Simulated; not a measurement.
# How long does CCSD(T) take for CH4FISi?

CH4FISi (SMILES FC[SiH2]I) has 8 atoms, and is taken here as neutral and with spin multiplicity 1. A run at the CCSD(T)/def2-TZVPP level (210 basis functions) needed 2.0 min, on 4 threads of an Arm Neoverse V1. Every run below took under five minutes.

Neighbour distances include: Si–I 2.43 Å, Si–C 1.89 Å, C–F 1.38 Å, Si–H 1.48 Å. Single points, computed with an electronic-structure code. Settings: core potential. Each run used 4 threads of an Arm Neoverse V1.

| Method | Basis | Energy (hartree) | Correlation energy (hartree) | HOMO–LUMO gap (eV) | Dipole (D) | Wall time | Notes |
| --- | --- | --- | --- | --- | --- | --- | --- |
| PBE-D4 | def2-TZVPP (210 functions) | −727.34310 | – | 5.07 | 1.93 | 2.1 s | also forces |
| r²SCAN-D4 | def2-TZVPP (210 functions) | −727.67660 | – | 5.69 | 2.04 | 4.1 s | also forces |
| PBE0-D4 | def2-TZVPP (210 functions) | −727.40437 | – | 7.07 | – | 2.6 s |  |
| ωB97M-V | def2-TZVPP (210 functions) | −727.56301 | – | 11.00 | 2.13 | 9.5 s | also forces |
| ωB97X-V | def2-TZVPP (210 functions) | −727.55032 | – | 11.37 | – | 6.5 s |  |
| B2PLYP | def2-TZVPP (210 functions) | −727.27195 | – | – | – | 4.4 s | 11 frozen orbitals |
| MP2 | def2-QZVPP (386 functions) | −726.60128 | −1.25542 | – | – | 14 s | 11 frozen orbitals |
| CCSD(T) | def2-TZVPP (210 functions) | −726.39701 | −1.06766 | – | – | 2.0 min | 11 frozen orbitals |

On like hardware and at like settings, r²SCAN-D4/def2-TZVPP took about 2.0 times as long as PBE-D4/def2-TZVPP, and ωB97M-V/def2-TZVPP about 4.6 times. No ratio to PBE-D4/def2-TZVPP is drawn for the other higher levels, since the runs differ in settings.

The CCSD(T)/def2-TZVPP run was launched with `dft run in.yaml --threads 4 --pin off --events-out ev --progress --plain --max-ram 10444MiB`.

Each time is the wall time of a single run on a host shared with other jobs, which makes it rough. The program was a development build of December 2026, and later builds may differ in speed. Unless noted, its times include a search for a lower state from other starts. Results belong to these settings; their convergence is not shown here.
